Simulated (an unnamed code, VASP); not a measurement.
Timings for Ru: PBE, HSE06 and more

The system is a periodic cell of composition Ru. A run at the HSE06 level (1 atom, 1×1×1 k mesh) finished in 17 s in the unnamed code, on 4 threads of an Arm Neoverse V1.

Cell: 1 atom, edges of 14.000, 14.400 and 14.800 Å, angles of 90°. Single points, run with the unnamed code. Settings: a 1×1×1 k mesh; spin-polarised; symmetry off. Hardware for each run: 4 threads of an Arm Neoverse V1.

Method  Basis                      Gap (eV)  Net moment (μB)  Wall time  Notes
PBE     PAW (another set), 420 eV  0.83      4.00             28 s
PBEsol  PAW (another set), 420 eV  0.70      4.00             24 s
r²SCAN  PAW (another set), 500 eV  1.71      4.00             12 min
HSE06   PAW (another set), 420 eV  2.29      4.00             17 s
PBE0    PAW (another set), 420 eV  3.03      4.00             18 s       also fields on a grid

No ratio to PBE is drawn for r²SCAN, HSE06 or PBE0, because of different settings or searches for a lower state. The gap is 1.46 eV wider with HSE06 than with PBE.

The cell is the same as above. Single points with populations, computed with VASP 6.6.1. Settings: a 1×1×1 k mesh; spin-polarised; symmetry off.

Method  Basis                Gap (eV)  Net moment (μB)
PBE     PAW (Ru_pv), 520 eV  0.81      4.00
r²SCAN  PAW (Ru_pv), 440 eV  1.29      4.00
HSE06   PAW (Ru_pv), 520 eV  2.29      4.00

The gap is 1.48 eV wider with HSE06 than with PBE.

The HSE06 (unnamed code) run was launched with:
    dft run input.yaml --threads 4 --pin off --max-ram 10240MiB --backend cpu --events-out ev --progress --plain --runs-dir out

Times are wall-clock times, each measured once on a shared host, where other jobs can slow it. The unnamed code was a development build of December 2026, and later builds may differ in speed. With spin, its times can include a search for a lower state. Gaps lie between the cell's highest filled and lowest empty level on the k mesh. Results belong to these settings; their convergence is not shown here.
